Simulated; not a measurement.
# The cost of calculations on CF3O2S

CF3O2S has 7 atoms, and is taken here as neutral and with spin multiplicity 2. A run at the CCSD(T)/def2-SVP level (102 basis functions) needed 21 s, on 8 threads of an Arm Neoverse V2.

Neighbour distances: S–O 1.48 Å, C–S 1.94 Å, C–F 1.32 Å. Single points, computed with an electronic-structure code. Settings: def2-SVP (102 functions); unrestricted. Each run used 8 threads of an Arm Neoverse V2.

| Method | Energy (hartree) | Correlation energy (hartree) | Wall time | Notes |
| --- | --- | --- | --- | --- |
| PBE | −885.04709 | – | 0.84 s |  |
| SVWN5 | −881.06074 | – | 0.48 s |  |
| r²SCAN | −885.43428 | – | 2.2 s |  |
| HF | −882.77003 | – | 1.9 s |  |
| B3LYP | −885.67000 | – | 1.2 s |  |
| CAM-B3LYP | −885.53513 | – | 1.4 s |  |
| PBE0-D4 | −885.05309 | – | 1.2 s |  |
| B2PLYP | −885.13872 | – | 2.1 s | 11 frozen orbitals |
| MP2 | −883.95875 | −1.18872 | 2.0 s | 11 frozen orbitals |
| RPA@PBE | −884.42986 | −1.74796 | 2.1 s | 11 frozen orbitals |
| CCSD(T) | −884.00481 | −1.23478 | 21 s | 11 frozen orbitals |

No ratio to PBE is drawn for the higher levels, because of different settings or searches for a lower state. MP2 gives 96 % of the correlation energy of CCSD(T).

The CCSD(T) run was launched with `dft run run.yaml --threads 8 --pin off --max-ram 17400MiB --events-out events.jsonl --progress --plain --runs-dir runs`.

Each time is the wall time of a single run on a shared host, where other jobs can slow it. The times of the program are those of a development build of December 2026. Unless noted, its times include a search for a lower state from other starts. Results belong to these settings; their convergence is not shown here.
